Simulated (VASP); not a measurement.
# Timings for BaFe2P2: PBE and r²SCAN

The system is a periodic cell of composition BaFe2P2. A run at the r²SCAN level (5 atoms, 2×2×3 k mesh) finished in 16 min in VASP, with 1 MPI rank on an AMD EPYC (Zen 5).

Starting cell: 5 atoms, edges of 6.788 Å, angles of 147.1°, 147.1° and 47.2°, 18.35 Å³ per atom. Relaxation of cell and atoms, computed with VASP 6.6.1. Further output: populations. Settings: plane waves to 600 eV with PAW (Ba_sv, Fe, P); a 2×2×3 k mesh; spin-polarised. PBE took 27 min with 1 MPI rank on an AMD EPYC (Zen 5). Result: relaxed volume 18.06 Å³/atom, no gap.

Another cell: 5 atoms, edges of 6.843, 6.844 and 6.841 Å, angles of 147.3°, 147.3° and 47°, 18.65 Å³ per atom. Single point with forces, stress, populations and fields on a grid, computed with VASP 6.6.1. Settings: plane waves to 660 eV with PAW (Ba_sv, Fe, P); a 2×2×3 k mesh; spin-polarised. r²SCAN took 16 min with 1 MPI rank on an AMD EPYC (Zen 5). Result: no gap, pressure −6.6 GPa, largest force 1.267 eV/Å.

The forces show that the atoms are well away from equilibrium. The time of r²SCAN includes a first step with PBE, which took 3.8 min.

Each step of the r²SCAN run was launched with `mpirun -np 1 vasp_std > vasp.out`.

Each time is the wall time of a single run on a shared host, where other jobs can slow it. The 2×2×3 mesh is coarse, and a denser one would cost more. Some runs may not have reached the lowest state. Results belong to these settings; their convergence is not shown here.
